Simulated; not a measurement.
# Timings for Al3F4: PBE, CCSD(T) and more

Al3F4 has 7 atoms, and is taken here with a charge of −1 and with spin multiplicity 1. A run at the CCSD(T)/def2-SVPD level (164 basis functions) finished in 64 s, on 4 threads of an Arm Neoverse N1, building on an earlier run. Every run below took under five minutes.

Neighbour distances: Al–F 1.73 to 1.96 Å. Single points, computed with an electronic-structure code. Settings: no search from other starts; started from an earlier run. Each one ran with 4 threads of an Arm Neoverse N1.

| Method | Basis | Energy (hartree) | Correlation energy (hartree) | HOMO–LUMO gap (eV) | Wall time | Notes |
| --- | --- | --- | --- | --- | --- | --- |
| PBE-D4 | def2-TZVPD (289 functions) | −1126.47077 | – | 2.39 | 7.0 s | also forces |
| revPBE-D4 | def2-TZVPD (289 functions) | −1126.95390 | – | 2.40 | 6.0 s |  |
| r²SCAN-D4 | def2-TZVPD (289 functions) | −1126.99529 | – | 2.57 | 14 s |  |
| PBE0-D4 | def2-TZVPD (289 functions) | −1126.52052 | – | 3.82 | 11 s |  |
| r²SCANh-D4 | def2-TZVPD (289 functions) | −1126.96568 | – | 3.12 | 17 s |  |
| ωB97M-V | def2-TZVPD (289 functions) | −1127.12223 | – | 6.91 | 29 s |  |
| MP2 | def2-TZVPD (289 functions) | −1125.28739 | −1.23437 | – | 12 s | 19 frozen orbitals |
| CCSD(T) | def2-SVPD (164 functions) | −1124.37089 | −1.03656 | – | 64 s | 19 frozen orbitals |

No ratio to PBE-D4/def2-TZVPD is drawn for the higher levels, since the runs differ in settings.

The CCSD(T)/def2-SVPD run was launched with `dft run in.yaml --threads 4 --pin off --events-out ev --progress --plain --max-ram 4787MiB`.

Times are wall-clock times, each measured once on a shared host, where other jobs can slow it. The times of the program are those of a development build of December 2026. Results belong to these settings; their convergence is not shown here.
